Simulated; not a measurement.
# What PBE and PBE0 cost for Na6Sb

Na6Sb has 7 atoms, and is taken here with a charge of −1 and with spin multiplicity 3, which need not be its ground state. A run at the PBE0-D4/def2-TZVPD level (266 basis functions) finished in 72 s, on 4 threads of an Intel Xeon 6975P-C (Granite Rapids). Every run below took under five minutes.

Neighbour distances: Na–Sb 3.01 to 3.06 Å, Na–Na 3.39 to 3.52 Å. Single points, computed with an electronic-structure code. Settings: def2-TZVPD (266 functions); unrestricted; no search from other starts; core potential. Each one ran with 4 threads of an Intel Xeon 6975P-C (Granite Rapids).
- LDA (started from an earlier run): 16 s; energy −1208.72718 hartree
- PBE-D4 (started from an earlier run): 31 s; energy −1213.46048 hartree
- PBE0-D4: 72 s; energy −1213.54914 hartree

No ratio to PBE-D4 is drawn for PBE0-D4, since the runs differ in settings. The highest filled level lies above zero in at least one run, where the extra charge is then held only by the finite basis.

The PBE0-D4 run was launched with `dft run in.yaml --threads 4 --pin off --events-out ev --progress --plain --max-ram 8704MiB`.

Times are wall-clock times, each measured once on a host shared with other jobs, which makes it rough. The times of the program are those of a development build of December 2026. Results belong to these settings; their convergence is not shown here.
